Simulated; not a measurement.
# What PBE and r²SCAN cost for W36

The system is a slab of composition W36. A run at the r²SCAN level (36 atoms, 4×4×1 k mesh) took 29 s, on one NVIDIA H100 GPU and 2 threads of an AMD EPYC 7R13 (Zen 3). Every run below took under a minute.

Cell: 36 atoms, edges of 9.480, 8.210 and 23.203 Å, angles of 90°, 90° and 54.7°. Single points with forces, computed with an electronic-structure code. Settings: a 4×4×1 k mesh; no spin polarisation. Hardware for each run: one NVIDIA H100 GPU and 2 threads of an AMD EPYC 7R13 (Zen 3).

| Method | Basis | Gap (eV) | Largest force (eV/Å) | Wall time |
| --- | --- | --- | --- | --- |
| PBE | PAW, 420 eV | none | 0.596 | 28 s |
| RPBE | PAW, 420 eV | none | 0.615 | 19 s |
| r²SCAN | PAW, 500 eV | none | 0.702 | 29 s |

No ratio to PBE is drawn for r²SCAN, since the runs differ in settings. The forces show that the atoms are well away from equilibrium.

Times are wall-clock times, each measured once on a shared host, where other jobs can slow it. Other jobs may have used the GPU too. The program was a development build of December 2026, and later builds may differ in speed. The results hold for the settings shown, and need not be converged.
